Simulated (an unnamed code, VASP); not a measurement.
# How long does HSE06 take for ZnGeP2?

The system is a crystal of composition ZnGeP2. A run at the HSE06 level (8 atoms, 6×6×6 k mesh) finished in 6.6 min in the unnamed code, on 4 threads of an Arm Neoverse V2.

Cell: 8 atoms, space group I-42d, edges of 6.586 Å, angles of 131.4°, 131.4° and 71.2°, 19.69 Å³ per atom. Single points with forces and bands on a path, computed with the unnamed code. Settings: a 6×6×6 k mesh; no spin polarisation.
- PBEsol (plane waves to 420 eV with PAW; also stress and populations): 8.2 s on one NVIDIA GB300 GPU and 8 threads of an Arm Neoverse V2; gap 1.12 eV, largest force 0.001 eV/Å
- r²SCAN (plane waves to 500 eV with PAW; also populations): 9.2 s on one NVIDIA GB300 GPU and 8 threads of an Arm Neoverse V2; gap 1.44 eV, largest force 0.148 eV/Å
- HSE06 (plane waves to 420 eV with PAW; also stress): 6.6 min on 4 threads of an Arm Neoverse V2; gap 1.92 eV, pressure 1.6 GPa, largest force 0.342 eV/Å

No ratio to PBEsol is drawn for r²SCAN or HSE06, since the runs differ in hardware or settings. From PBEsol to HSE06 the gap goes from 1.12 to 1.92 eV.

Starting cell: 8 atoms, space group I-42d, edges of 6.672 Å, angles of 131.3°, 131.3° and 71.3°, 20.50 Å³ per atom. Relaxations of cell and atoms, run with VASP 6.6.1. Settings: a 6×6×6 k mesh; no spin polarisation.
- LDA (plane waves to 500 eV with PAW (Ge_d, P, Zn)): relaxed volume 19.22 Å³/atom, gap 1.07 eV
- r²SCAN (plane waves to 550 eV with PAW (Ge_d, P, Zn)): relaxed volume 19.88 Å³/atom, gap 1.51 eV

The HSE06 run was launched with `dft run input.yaml --threads 4 --pin off --max-ram 10240MiB --backend cpu --events-out ev --progress --plain --runs-dir out`.

Times are wall-clock times, each measured once on a shared host, where other jobs can slow it. Other jobs may have used the GPU too. The unnamed code was a development build of December 2026, and later builds may differ in speed. Gaps are read on the k mesh, which can miss the band edges. Results belong to these settings; their convergence is not shown here.
